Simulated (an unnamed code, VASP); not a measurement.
How long does HSE06 take for MgZrF6?

The system is a crystal of composition MgZrF6. A run at the HSE06 level (8 atoms, 4×4×4 k mesh) needed 60 s in the unnamed code, on 4 threads of an Arm Neoverse V1.

Cell: 8 atoms, space group Fm-3m, edges of 5.642 Å, angles of 60°, 15.88 Å³ per atom. Single points with forces and stress, computed with the unnamed code. Settings: no spin polarisation.

Method  Basis        k mesh  Gap (eV)  Pressure (GPa)  Largest force (eV/Å)  Wall time  Hardware                    Notes
PBE     PAW, 420 eV  6×6×6   6.92      2.7             0.005                 3.9 s      4 threads, Arm Neoverse V1  also bands on a path and fields on a grid
r²SCAN  PAW, 500 eV  4×4×4   7.60      0.0             0.001                 4.0 s      2 threads, Arm Neoverse V1
HSE06   PAW, 420 eV  4×4×4   9.15      −0.1            0.188                 60 s       4 threads, Arm Neoverse V1  also bands on a path
PBE0    PAW, 420 eV  4×4×4   9.95      −0.1            0.184                 61 s       4 threads, Arm Neoverse V1  also bands on a path and fields on a grid

No ratio to PBE is drawn for r²SCAN, HSE06 or PBE0, since the runs differ in hardware or settings.

Starting cell: 8 atoms, space group Fm-3m, edges of 5.648 Å, angles of 60°, 15.93 Å³ per atom. Relaxation of cell and atoms, computed with VASP 6.6.1. Settings: plane waves to 660 eV with PAW (F, Mg, Zr_sv); a 6×6×6 k mesh; no spin polarisation. r²SCAN+rVV10 result: relaxed volume 15.64 Å³/atom, gap 7.56 eV.

The HSE06 run was launched with:
    dft run input.yaml --threads 4 --pin off --max-ram 5529MiB --backend cpu --events-out ev --progress --plain --runs-dir out

Times are wall-clock times, each measured once on a shared host, where other jobs can slow it. The times of the unnamed code are those of a development build of December 2026. Gaps are read on the k mesh, which can miss the band edges. The results hold for the settings shown, and need not be converged.
